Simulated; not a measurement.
# The cost of calculations on CaPb2Se3

The system is a crystal of composition CaPb2Se3. A run at the r²SCAN level (6 atoms, 8×8×8 k mesh) took 38 s, on 2 threads of an Arm Neoverse V1. Every run below took under a minute.

Cell: 6 atoms, space group I4/mmm, edges of 9.663 Å, angles of 154.2°, 154.2° and 36.9°, 28.53 Å³ per atom. Single points with forces, stress and bands on a path, run with an electronic-structure code. Settings: an 8×8×8 k mesh; no spin polarisation. Each run used 2 threads of an Arm Neoverse V1.

| Method | Basis | Gap (eV) | Pressure (GPa) | Largest force (eV/Å) | Wall time |
| --- | --- | --- | --- | --- | --- |
| PBE | PAW, 420 eV | 1.03 | 0.8 | 0.006 | 20 s |
| r²SCAN | PAW, 500 eV | 1.31 | 0.0 | 0.002 | 38 s |

No ratio is drawn from the two times, since the runs differ in settings.

The r²SCAN run was launched with `dft run input.yaml --threads 2 --pin off --max-ram 3686MiB --backend cpu --events-out ev --progress --plain --runs-dir out`.

Times are wall-clock times, each measured once on a host shared with other jobs, which makes it rough. The times of the program are those of a development build of December 2026. Gaps are read on the k mesh, which can miss the band edges. The results hold for the settings shown, and need not be converged.
